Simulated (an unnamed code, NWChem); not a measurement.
How long does CCSD(T) take for C7H16?

C7H16 (SMILES CCCCC(C)C) has 23 atoms, and is taken here as neutral and with spin multiplicity 1. A run at the CCSD(T)/cc-pVDZ level (171 basis functions) needed 80 s in the unnamed code, on 4 threads of an Arm Neoverse V1.

Neighbour distances: C–C 1.53 Å, C–H 1.09 to 1.10 Å. Single points, computed with the unnamed code. Each one ran with 4 threads of an Arm Neoverse V1.

Method     Basis                    Energy (hartree)  Dipole (D)  Wall time  Notes
PBE-D4     def2-TZVPP               −276.10295        0.09        7.0 s      also forces
r²SCAN-D4  def2-TZVPP               −276.31807        0.09        11 s       also forces
B3LYP-D4   def2-TZVPP               −276.53661        0.09        15 s       also forces
PBE0-D4    def2-TZVPP               −276.16050        0.09        15 s       also forces
ωB97M-V    def2-TZVPP               −276.32164        0.09        30 s       also forces
B2PLYP     def2-TZVPP               −276.21788        –           19 s
MP2        cc-pVTZ (427 functions)  −275.74199        –           14 s
CCSD(T)    cc-pVDZ (171 functions)  −275.57510        –           80 s

On like hardware and at like settings, r²SCAN-D4/def2-TZVPP took about 1.6 times as long as PBE-D4/def2-TZVPP, and ωB97M-V/def2-TZVPP about 4.3 times. No ratio to PBE-D4/def2-TZVPP is drawn for B2PLYP/def2-TZVPP, MP2/cc-pVTZ or CCSD(T)/cc-pVDZ, since the runs differ in settings.

Another geometry was used too. Neighbour distances: C–C 1.52 to 1.53 Å, C–H 1.09 to 1.10 Å. Single points, computed with NWChem 7.3.0.

Method  Basis                     Energy (hartree)  HOMO–LUMO gap (eV)  Dipole (D)  Notes
BLYP    6-31G                     −276.12919        –                   –           also forces
B3LYP   def2-SVP (178 functions)  −276.19687        9.85                0.07        also forces
B2PLYP  6-31G** (178 functions)   −276.06264        –                   –           7 frozen orbitals

No ratio to BLYP/6-31G is drawn for B3LYP/def2-SVP or B2PLYP/6-31G**, since the runs differ in hardware or settings.

The CCSD(T)/cc-pVDZ run was launched with:
    dft run input.yaml --threads 4 --pin off --max-ram 11264MiB --backend cpu --events-out ev --progress --plain --runs-dir out

Times are wall-clock times, each measured once on a shared host, where other jobs can slow it. The unnamed code was a development build of December 2026, and later builds may differ in speed. Unless noted, its times include a search for a lower state from other starts. The results hold for the settings shown, and need not be converged.
